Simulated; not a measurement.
# What PBE and CCSD(T) cost for MgBH2Cl

MgBH2Cl has 5 atoms, and is taken here as neutral and with spin multiplicity 1. A run at the CCSD(T)/def2-TZVPP level (133 basis functions) needed 15 s, on 2 threads of an Arm Neoverse V1.

Neighbour distances: Mg–Cl 2.20 Å, Mg–B 2.26 Å, B–H 1.20 Å. Single points, run with an electronic-structure code. Settings: def2-TZVPP (133 functions). Each one ran with 2 threads of an Arm Neoverse V1.

| Method | Energy (hartree) | Correlation energy (hartree) | HOMO–LUMO gap (eV) | Wall time | Notes |
| --- | --- | --- | --- | --- | --- |
| PBE-D4 | −686.00544 | – | – | 1.2 s |  |
| r²SCAN-D4 | −686.28958 | – | – | 2.8 s |  |
| B3LYP-D4 | −686.41863 | – | – | 1.4 s |  |
| PBE0-D4 | −686.07219 | – | 4.61 | 1.5 s |  |
| ωB97M-V | −686.31571 | – | – | 6.0 s |  |
| CCSD(T) | −685.54918 | −0.53988 | – | 15 s | 7 frozen orbitals |

With matching settings and hardware, r²SCAN-D4 took about 2.2 times as long as PBE-D4, ωB97M-V about 4.8 times and CCSD(T) about 12 times.

The CCSD(T) run was launched with `dft run in.yaml --threads 2 --pin off --events-out ev --progress --plain --max-ram 4352MiB`.

Times are wall-clock times, each measured once on a shared host, where other jobs can slow it. The times of the program are those of a development build of December 2026. Unless noted, its times include a search for a lower state from other starts. Results belong to these settings; their convergence is not shown here.
